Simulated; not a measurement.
# The cost of calculations on La16CO23

The system is a supercell of composition La16CO23 with a charge of −1 per cell. A run at the HSE06 level (40 atoms, 1×1×1 shifted k mesh) took 7.4 min, on 8 threads of an Arm Neoverse V2, building on an earlier run.

Cell: 40 atoms, edges of 7.881, 7.881 and 12.376 Å, angles of 90°, 90° and 120°, 16.64 Å³ per atom. Single points with forces, computed with an electronic-structure code. Settings: a 1×1×1 shifted k mesh; spin-polarised; total moment held. Hardware for each run: 8 threads of an Arm Neoverse V2.

| Method | Basis | Gap (eV) | Largest force (eV/Å) | Net moment (μB) | Wall time | Notes |
| --- | --- | --- | --- | --- | --- | --- |
| PBE | PAW (an earlier set), 550 eV | 0.63 | 0.014 | 1.00 | 29 s |  |
| r²SCAN | PAW (an earlier set), 500 eV | 1.13 | 0.060 | 1.00 | 37 s |  |
| HSE06 | PAW (an earlier set), 420 eV | 1.90 | 0.179 | 1.00 | 7.4 min | started from an earlier run; also populations, field gradients and analysis of states |

No ratio to PBE is drawn for r²SCAN or HSE06, since the runs differ in settings.

The HSE06 run was launched with `dft run input.yaml --threads 8 --pin off --max-ram 19783MiB --backend cpu --events-out ev --progress --plain --runs-dir out`.

Each time is the wall time of a single run on a host shared with other jobs, which makes it rough. The program was a development build of December 2026, and later builds may differ in speed. With spin, its times can include a search for a lower state. Gaps lie between the cell's highest filled and lowest empty level on the k mesh. The 1×1×1 mesh is coarse, and a denser one would cost more. Results belong to these settings; their convergence is not shown here.
